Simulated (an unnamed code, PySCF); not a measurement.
The cost of calculations on AlBrF2

AlBrF2 has 4 atoms, and is taken here as neutral and with spin multiplicity 1. A run at the CCSD(T)/def2-TZVPP level (152 basis functions) finished in 3.9 s in the unnamed code, on 8 threads of an AMD EPYC 7R43 (Zen 3).

Neighbour distances: Al–Br 2.22 Å, Al–F 1.63 Å. The geometry need not be a minimum. Single points, computed with the unnamed code. Each one ran with 8 threads of an AMD EPYC 7R43 (Zen 3).

Method     Basis                       Energy (hartree)  Correlation energy (hartree)  HOMO–LUMO gap (eV)  Wall time  Notes
LDA        def2-TZVPP (152 functions)  −3010.72156       –                             –                   0.35 s
PBE-D4     def2-TZVPP (152 functions)  −3015.88329       –                             –                   0.50 s
B97M-V     def2-TZVPP (152 functions)  −3016.00057       –                             –                   1.4 s
r²SCAN-D4  def2-TZVPP (152 functions)  −3016.47630       –                             –                   1.0 s
B3LYP-D4   def2-TZVPP (152 functions)  −3016.64987       –                             –                   0.70 s
PBE0-D4    def2-TZVPP (152 functions)  −3015.99395       –                             7.78                0.70 s
ωB97M-V    def2-TZVPP (152 functions)  −3016.39528       –                             –                   1.8 s
PBE-QIDH   def2-TZVPP (152 functions)  −3015.57812       –                             –                   1.1 s      16 frozen orbitals
MP2        def2-QZVPP (273 functions)  −3014.82951       −1.21633                      –                   2.9 s      16 frozen orbitals
RPA@PBE    def2-TZVPP (152 functions)  −3014.74086       −1.24757                      –                   0.95 s     16 frozen orbitals
CCSD(T)    def2-TZVPP (152 functions)  −3014.41821       −0.87210                      –                   3.9 s      16 frozen orbitals

At the same numerical settings on the same kind of machine, ωB97M-V/def2-TZVPP took about 1.3 times as long as B97M-V/def2-TZVPP, PBE-QIDH/def2-TZVPP about 0.82 times and CCSD(T)/def2-TZVPP about 2.8 times. A ratio under one can come from fewer iterations or a quieter host. No ratio to B97M-V/def2-TZVPP is drawn for the other higher levels, because of different settings or a very short run.

Neighbour distances: Al–Br 2.22 Å, Al–F 1.63 Å. Single points, run with PySCF 2.14.0.

Method     Basis                     Energy (hartree)  HOMO–LUMO gap (eV)  Dipole (D)  Notes
HF         6-311G** (106 functions)  −3013.44650       13.94               0.49        also forces
B3LYP      6-311G** (106 functions)  −3016.55631       7.18                0.50        also forces
G₀W₀@BLYP  pcseg-2 (137 functions)   –                 11.53               –

The GW gap is that between quasiparticle levels.

The CCSD(T)/def2-TZVPP run was launched with:
    dft run in.yaml --threads 8 --pin off --events-out ev --progress --plain --max-ram 19148MiB

Each time is the wall time of a single run on a shared host, where other jobs can slow it. The unnamed code was a development build of December 2026, and later builds may differ in speed. Unless noted, its times include a search for a lower state from other starts. Results belong to these settings; their convergence is not shown here.
